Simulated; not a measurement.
# What r²SCAN and CCSD(T) cost for C5H6N2OSi

C5H6N2OSi (SMILES C#Cc1cn([SiH2]O)cn1) has 15 atoms, and is taken here as neutral and with spin multiplicity 1. A run at the CCSD(T)/def2-SVP level (160 basis functions) took 61 s, on 4 threads of an Arm Neoverse V1. Every run below took under five minutes.

Neighbour distances include: Si–O 1.67 Å, Si–N 1.79 Å, C–N 1.31 to 1.39 Å, C–C 1.23 to 1.42 Å. Single points, run with an electronic-structure code. Each run used 4 threads of an Arm Neoverse V1.

| Method | Basis | Energy (hartree) | Correlation energy (hartree) | Wall time | Notes |
| --- | --- | --- | --- | --- | --- |
| MP2 | def2-TZVPP (374 functions) | −667.21210 | −1.53145 | 16 s | 13 frozen orbitals |
| CCSD(T) | def2-SVP (160 functions) | −666.47835 | −1.33992 | 61 s | 13 frozen orbitals |

No cost ratio is given, since the runs differ in settings.

Another geometry was used too. Neighbour distances include: Si–O 1.61 Å, Si–N 1.76 Å, C–N 1.29 to 1.38 Å, C–C 1.20 to 1.41 Å. Single point, computed with an electronic-structure code. Settings: def2-SVP (160 functions); no search from other starts. r²SCAN-D4 took 2.4 s on 4 threads of an Arm Neoverse V1. Result: energy −667.73826 hartree.

The CCSD(T)/def2-SVP run was launched with `dft run input.yaml --threads 4 --pin off --max-ram 7830MiB --events-out events.jsonl --progress --plain --runs-dir runs`.

Each time is the wall time of a single run on a shared host, where other jobs can slow it. The program was a development build of December 2026, and later builds may differ in speed. Unless noted, its times include a search for a lower state from other starts. The results hold for the settings shown, and need not be converged.
